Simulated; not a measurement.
# What r²SCAN and CCSD(T) cost for CH11NSi3

CH11NSi3 (SMILES C[SiH2]N([SiH3])[SiH3]) has 16 atoms, and is taken here as neutral and with spin multiplicity 1. A run at the CCSD(T)/def2-SVP level (137 basis functions) took 54 s, on 2 threads of an AMD EPYC (Zen 3). Every run below took under a minute.

Neighbour distances: Si–N 1.75 to 1.76 Å, Si–C 1.87 Å, Si–H 1.49 to 1.50 Å, C–H 1.10 Å. Single points, computed with an electronic-structure code. Each run used 2 threads of an AMD EPYC (Zen 3).

| Method | Basis | Energy (hartree) | Correlation energy (hartree) | HOMO–LUMO gap (eV) | Dipole (D) | Wall time | Notes |
| --- | --- | --- | --- | --- | --- | --- | --- |
| PBE0 | def2-SVPD (200 functions) | −967.18778 | – | 7.27 | 0.81 | 21 s | also forces |
| MP2 | def2-TZVPP (342 functions) | −966.44893 | −0.77277 | – | – | 35 s | 17 frozen orbitals |
| CCSD(T) | def2-SVP (137 functions) | −965.97075 | −0.71995 | – | – | 54 s | 17 frozen orbitals |

No ratio to PBE0/def2-SVPD is drawn for MP2/def2-TZVPP or CCSD(T)/def2-SVP, since the runs differ in settings.

Another geometry was used too. Neighbour distances: Si–N 1.74 to 1.75 Å, Si–C 1.89 Å, Si–H 1.46 to 1.47 Å, C–H 1.09 Å. Single point, run with an electronic-structure code. Settings: def2-SVP (137 functions); no search from other starts. r²SCAN-D4 took 8.2 s on 2 threads of an AMD EPYC (Zen 3). Result: energy −967.52445 hartree.

The CCSD(T)/def2-SVP run was launched with `dft run input.yaml --threads 2 --pin off --max-ram 4350MiB --events-out events.jsonl --progress --plain --runs-dir runs`.

Each time is the wall time of a single run on a host shared with other jobs, which makes it rough. The program was a development build of December 2026, and later builds may differ in speed. Unless noted, its times include a search for a lower state from other starts. The results hold for the settings shown, and need not be converged.
